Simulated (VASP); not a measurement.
# ReOs: results and run times by method

The system is a crystal of composition ReOs. A relaxation of cell and atoms at the r²SCAN level (2 atoms, 18×18×10 k mesh) needed 17 min in VASP, with 1 MPI rank on an AMD EPYC 9R45 (Zen 5).

Starting cell: 2 atoms, space group P-6m2, edges of 2.757, 2.757 and 4.382 Å, angles of 90°, 90° and 120°, 14.43 Å³ per atom. Relaxations of cell and atoms, run with VASP 6.6.1. Settings: plane waves to 600 eV with PAW (Os, Re); an 18×18×10 k mesh; no spin polarisation.
- PBE: 13 min with 1 MPI rank on an Intel Xeon Platinum 8375C (Ice Lake); relaxed volume 14.57 Å³/atom, no gap
- PBEsol: 5.6 min with 1 MPI rank on an AMD EPYC 9R45 (Zen 5); relaxed volume 14.20 Å³/atom, no gap
- r²SCAN: 17 min with 1 MPI rank on an AMD EPYC 9R45 (Zen 5); relaxed volume 14.34 Å³/atom, no gap

No ratio to PBE is drawn for r²SCAN, since the runs differ in hardware and settings. The cell relaxes to 14.34 Å³ per atom with r²SCAN, against 14.57 with PBE. The time of r²SCAN includes a first step with PBE, which took 51 s.

Each step of the r²SCAN run was launched with `mpirun -np 1 vasp_std > vasp.out`.

Each time is the wall time of a single run on a shared host, where other jobs can slow it. The results hold for the settings shown, and need not be converged.
